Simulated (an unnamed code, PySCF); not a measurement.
# What r²SCAN and CCSD(T) cost for C3H3F3OS

C3H3F3OS (SMILES CC(=S)OC(F)(F)F) has 11 atoms, and is taken here as neutral and with spin multiplicity 1. A run at the CCSD(T)/def2-SVP level (131 basis functions) took 30 s in the unnamed code, on 4 threads of an Arm Neoverse V1.

Neighbour distances include: C–S 1.62 Å, C–F 1.33 Å, C–O 1.38 Å, C–C 1.50 Å. Single points, computed with the unnamed code. Each one ran with 4 threads of an Arm Neoverse V1.

| Method | Basis | Energy (hartree) | Correlation energy (hartree) | Wall time | Notes |
| --- | --- | --- | --- | --- | --- |
| MP2 | def2-TZVPP (301 functions) | −887.90636 | −1.62642 | 9.3 s | 12 frozen orbitals |
| CCSD(T) | def2-SVP (131 functions) | −886.87851 | −1.33153 | 30 s | 12 frozen orbitals |

No ratio is drawn from the two times, since the runs differ in settings.

Another geometry was used too. Neighbour distances include: C–S 1.62 Å, C–F 1.32 Å, C–O 1.36 to 1.37 Å, C–C 1.49 Å. Single point, run with PySCF 2.14.0 (with in-house routines). Settings: ma-def2-SVP (163 functions); density fitting; PBE0-D3(BJ). Result: energy −887.97063 hartree, HOMO–LUMO gap 4.97 eV, dipole 2.48 D.

Another geometry was used too. Neighbour distances include: C–S 1.61 Å, C–F 1.32 to 1.34 Å, C–O 1.33 to 1.39 Å, C–C 1.48 Å. Single point, run with the unnamed code. Settings: def2-SVP (131 functions); no search from other starts. r²SCAN-D4 took 1.8 s on 4 threads of an Arm Neoverse V1. Result: energy −888.31852 hartree.

The CCSD(T)/def2-SVP run was launched with `dft run input.yaml --threads 4 --pin off --max-ram 7830MiB --events-out events.jsonl --progress --plain --runs-dir runs`.

Each time is the wall time of a single run on a shared host, where other jobs can slow it. The unnamed code was a development build of December 2026, and later builds may differ in speed. Unless noted, its times include a search for a lower state from other starts. The results hold for the settings shown, and need not be converged.
